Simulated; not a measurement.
# How long does CCSD(T) take for C6H5NO?

C6H5NO (SMILES C#CC#CC=C(N)O) has 13 atoms, and is taken here as neutral and with spin multiplicity 1. A run at the CCSD(T)/def2-SVP level (137 basis functions) finished in 70 s, on 2 threads of an Arm Neoverse V1.

Neighbour distances include: C–O 1.34 Å, C–N 1.36 Å, C–C 1.24 to 1.40 Å, O–H 0.99 Å. Single points, run with an electronic-structure code. Hardware for each run: 2 threads of an Arm Neoverse V1.

| Method | Basis | Energy (hartree) | Correlation energy (hartree) | Wall time | Notes |
| --- | --- | --- | --- | --- | --- |
| MP2 | def2-TZVPP (318 functions) | −360.79706 | −1.36602 | 20 s | 8 frozen orbitals |
| CCSD(T) | def2-SVP (137 functions) | −360.21808 | −1.19747 | 70 s | 8 frozen orbitals |

No cost ratio is given, since the runs differ in settings.

Another geometry was used too. Neighbour distances include: C–O 1.36 Å, C–N 1.37 Å, C–C 1.21 to 1.40 Å, O–H 0.96 Å. Single point, run with an electronic-structure code. Settings: def2-SVP (137 functions); no search from other starts. r²SCAN-D4 took 3.0 s on 2 threads of an Arm Neoverse V1. Result: energy −361.01826 hartree, HOMO–LUMO gap 3.68 eV.

The CCSD(T)/def2-SVP run was launched with `dft run input.yaml --threads 2 --pin off --max-ram 5220MiB --events-out events.jsonl --progress --plain --runs-dir runs`.

Each time is the wall time of a single run on a shared host, where other jobs can slow it. The times of the program are those of a development build of December 2026. Unless noted, its times include a search for a lower state from other starts. Results belong to these settings; their convergence is not shown here.
